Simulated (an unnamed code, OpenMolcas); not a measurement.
# The cost of calculations on C5H8O2

C5H8O2 (SMILES CC(=O)CC(C)=O) has 15 atoms, and is taken here as neutral and with spin multiplicity 1. A run at the CCSD(T)/def2-TZVPP level (329 basis functions) took 8.5 s in the unnamed code, on one NVIDIA H100 GPU and 2 threads of an AMD EPYC 7R13 (Zen 3).

Neighbour distances: C–O 1.20 Å, C–C 1.50 to 1.52 Å, C–H 1.09 Å. Single points, run with the unnamed code. Each run used one NVIDIA H100 GPU and 2 threads of an AMD EPYC 7R13 (Zen 3).

| Method | Basis | Energy (hartree) | Correlation energy (hartree) | HOMO–LUMO gap (eV) | Dipole (D) | Wall time | Notes |
| --- | --- | --- | --- | --- | --- | --- | --- |
| PBE-D4 | def2-TZVPP (329 functions) | −345.52800 | – | 3.48 | 1.45 | 3.5 s | also forces |
| r²SCAN-D4 | def2-TZVPP (329 functions) | −345.74669 | – | 3.97 | 1.51 | 4.0 s | also forces |
| PBE0-D4 | def2-TZVPP (329 functions) | −345.54505 | – | 6.12 | – | 2.9 s |  |
| ωB97M-V | def2-TZVPP (329 functions) | −345.79899 | – | 10.76 | 1.56 | 8.0 s | also forces |
| ωB97X-V | def2-TZVPP (329 functions) | −345.82991 | – | 10.90 | – | 3.9 s |  |
| B2PLYP | def2-TZVPP (329 functions) | −345.65870 | – | – | – | 3.3 s | 7 frozen orbitals |
| MP2 | def2-QZVPP (639 functions) | −345.25546 | −1.37358 | – | – | 4.6 s | 7 frozen orbitals |
| CCSD(T) | def2-TZVPP (329 functions) | −345.24680 | −1.38057 | – | – | 8.5 s | 7 frozen orbitals |

No ratio to PBE-D4/def2-TZVPP is drawn for the higher levels, because of different settings or a GPU on a shared host.

Neighbour distances: C–O 1.20 Å, C–C 1.50 to 1.52 Å, C–H 1.09 Å. Single points, computed with the unnamed code. Settings: def2-TZVPP (329 functions). Hardware for each run: 8 threads of an Arm Neoverse V1.

| Method | Energy (hartree) | Correlation energy (hartree) | HOMO–LUMO gap (eV) | Wall time | Notes |
| --- | --- | --- | --- | --- | --- |
| revPBE-D4 | −345.87007 | – | 3.50 | 1.9 s |  |
| RPA@PBE | −345.83898 | −2.05323 | – | 7.0 s | 7 frozen orbitals |

At the same numerical settings on the same kind of machine, RPA@PBE took about 3.6 times as long as revPBE-D4.

Neighbour distances: C–O 1.20 Å, C–C 1.50 to 1.52 Å, C–H 1.09 Å. Single points, run with the unnamed code. Each one ran with 1 thread of an Arm Neoverse V2.

| Method | Basis | Energy (hartree) | Correlation energy (hartree) | HOMO–LUMO gap (eV) | Dipole (D) | Wall time | Notes |
| --- | --- | --- | --- | --- | --- | --- | --- |
| SVWN5 | 3-21G (79 functions) | −341.01643 | – | 3.39 | 1.30 | 6.6 s | also forces |
| CCSDT(Q) | ANO-RCC-MB (43 functions) | −343.93318 | −0.43396 | – | – | 54 s | 7 frozen orbitals; density fitting; low accuracy setting |

No ratio is drawn from the two times, since the runs differ in settings.

The geometry is the same as just above. Single points, run with OpenMolcas 26.06. Settings: 6-31G* (114 functions). Each one ran with 1 thread of an Intel Xeon 6975P-C (Granite Rapids).

| Method | Energy (hartree) | Correlation energy (hartree) | HOMO–LUMO gap (eV) | Dipole (D) | Notes |
| --- | --- | --- | --- | --- | --- |
| PBE | −345.36522 | – | 3.46 | 1.38 | also forces |
| r²SCAN | −345.58993 | – | 3.96 | 1.46 | also forces |
| HF | −343.72535 | – | 14.44 | 1.77 | also forces |
| PBE0 | −345.39260 | – | 6.15 | 1.49 | also forces |
| B2PLYP | −345.41803 | – | – | – | 7 frozen orbitals |
| MP2 | −344.70471 | −0.97936 | – | – | 7 frozen orbitals |

The CCSD(T)/def2-TZVPP run was launched with `dft run in.yaml --threads 2 --pin off --events-out ev --progress --plain --max-ram 22528MiB --backend cuda --devices 0, --max-vram 18GiB`.

Each time is the wall time of a single run on a shared host, where other jobs can slow it. Other jobs may have used the GPU too. The times of the unnamed code are those of a development build of December 2026. Unless noted, its times include a search for a lower state from other starts. Results belong to these settings; their convergence is not shown here.
